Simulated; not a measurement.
# C39H27F3O: results and run times by method

C39H27F3O (SMILES COc1ccc(-c2ccc(-c3ccc(-c4ccc(-c5ccc(-c6ccc(C(F)=C(F)F)cc6)cc5)cc4)cc3)cc2)cc1) has 70 atoms, and is taken here as neutral and with spin multiplicity 1. A run at the PBE0-D4/def2-SVP level (737 basis functions) needed 13 s, on one NVIDIA H100 GPU and 2 threads of an AMD EPYC 7R13 (Zen 3), building on an earlier run.

Neighbour distances: C–F 1.32 to 1.35 Å, C–O 1.36 to 1.41 Å, C–C 1.36 to 1.48 Å, C–H 1.10 to 1.11 Å. Single points, run with an electronic-structure code. Settings: no search from other starts; density fitting. Each one ran with one NVIDIA H100 GPU and 2 threads of an AMD EPYC 7R13 (Zen 3).

| Method | Basis | Energy (hartree) | HOMO–LUMO gap (eV) | Dipole (D) | Wall time | Notes |
| --- | --- | --- | --- | --- | --- | --- |
| BLYP-D4 | def2-SVP (737 functions) | −1875.31351 | 2.46 | – | 10 s | started from an earlier run |
| PBE-D4 | def2-SVP (737 functions) | −1873.65160 | 2.46 | – | 9.5 s | started from an earlier run |
| r²SCAN-D4 | def2-SVP (737 functions) | −1874.79641 | 2.65 | 3.61 | 14 s | started from an earlier run; also forces |
| HF | 6-31G (441 functions) | −1865.07976 | 8.65 | – | 7.0 s |  |
| B3LYP-D4 | 6-31G (441 functions) | −1876.86788 | 3.69 | – | 9.0 s |  |
| PBE0-D4 | def2-SVP (737 functions) | −1873.76846 | 3.95 | – | 13 s | started from an earlier run |

No ratio to PBE-D4/def2-SVP is drawn for r²SCAN-D4/def2-SVP, B3LYP-D4/6-31G or PBE0-D4/def2-SVP, because of different settings or a start from an earlier run.

The PBE0-D4/def2-SVP run was launched with `dft run in.yaml --threads 2 --pin off --events-out ev --progress --plain --max-ram 32768MiB --backend cuda --devices 0, --max-vram 18GiB`.

Times are wall-clock times, each measured once on a shared host, where other jobs can slow it. Other jobs may have used the GPU too. The program was a development build of December 2026, and later builds may differ in speed. The results hold for the settings shown, and need not be converged.
